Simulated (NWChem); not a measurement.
# C2H9BOSi: results and run times by method

C2H9BOSi (SMILES CCBO[SiH3]) has 14 atoms, and is taken here as neutral and with spin multiplicity 1. A run at the B2PLYP/def2-SVP level (119 basis functions) finished in 24 s in NWChem, on 1 thread of an AMD EPYC 9R14 (Zen 4). Every run below took under a minute.

Neighbour distances include: Si–O 1.65 Å, B–O 1.36 Å, C–C 1.52 Å, B–C 1.56 Å. Single points, run with NWChem 7.3.0.
- HF (def2-SVP, 119 functions; also forces): 27 s on 1 thread of an AMD EPYC 9R14 (Zen 4); energy −469.31900 hartree, HOMO–LUMO gap 15.34 eV, dipole 0.47 D
- B3LYP (6-31G*, 97 functions; Cartesian functions; also forces): 31 s on 1 thread of an Intel Xeon Platinum 8488C (Sapphire Rapids); energy −471.27949 hartree, HOMO–LUMO gap 7.76 eV, dipole 0.46 D
- PBE0 (def2-SVP, 119 functions; also forces): 27 s on 1 thread of an AMD EPYC 9R14 (Zen 4); energy −470.69989 hartree, dipole 0.39 D
- B2PLYP (def2-SVP, 119 functions; 9 frozen orbitals): 24 s on 1 thread of an AMD EPYC 9R14 (Zen 4); energy −470.71599 hartree

No ratio to HF/def2-SVP is drawn for B3LYP/6-31G*, PBE0/def2-SVP or B2PLYP/def2-SVP, since the runs differ in hardware or settings.

The B2PLYP/def2-SVP run was launched with `nwchem nw.nw > nw.out`.

Each time is the wall time of a single run on a host shared with other jobs, which makes it rough. Results belong to these settings; their convergence is not shown here.
